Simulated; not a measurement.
# LuLa3As4 at 3 levels of theory: results, times and hardware

The system is a crystal of composition LuLa3As4. A run at the r²SCAN level (8 atoms, 6×6×6 k mesh) finished in 49 s, on 2 threads of an Arm Neoverse V2.

Cell: 8 atoms, space group I4/mmm, edges of 7.443 Å, angles of 131.7°, 131.7° and 70.8°, 28.17 Å³ per atom. Single points with forces, stress and bands on a path, run with an electronic-structure code. Settings: a 6×6×6 k mesh; no spin polarisation. Each one ran with 2 threads of an Arm Neoverse V2.
- PBE (plane waves to 420 eV with PAW): 24 s; no gap, pressure 0.0 GPa, largest force 0.063 eV/Å
- r²SCAN (plane waves to 500 eV with PAW): 49 s; gap 0.02 eV, pressure 0.0 GPa, largest force 0.000 eV/Å

No cost ratio is given, since the runs differ in settings.

Starting cell: 8 atoms, space group I4/mmm, edges of 7.339 Å, angles of 131.7°, 131.7° and 70.7°, 26.99 Å³ per atom. Relaxation of cell and atoms, run with an electronic-structure code. Settings: plane waves to 500 eV with PAW; a 6×6×6 k mesh; no spin polarisation. r²SCAN+rVV10 took 2.6 min on 4 threads of an Arm Neoverse V1. Result: relaxed volume 27.83 Å³/atom, no gap.

The r²SCAN run was launched with `dft run input.yaml --threads 2 --pin off --max-ram 3686MiB --backend cpu --events-out ev --progress --plain --runs-dir out`.

Each time is the wall time of a single run on a host shared with other jobs, which makes it rough. The times of the program are those of a development build of December 2026. Gaps are read on the k mesh, which can miss the band edges. Results belong to these settings; their convergence is not shown here.
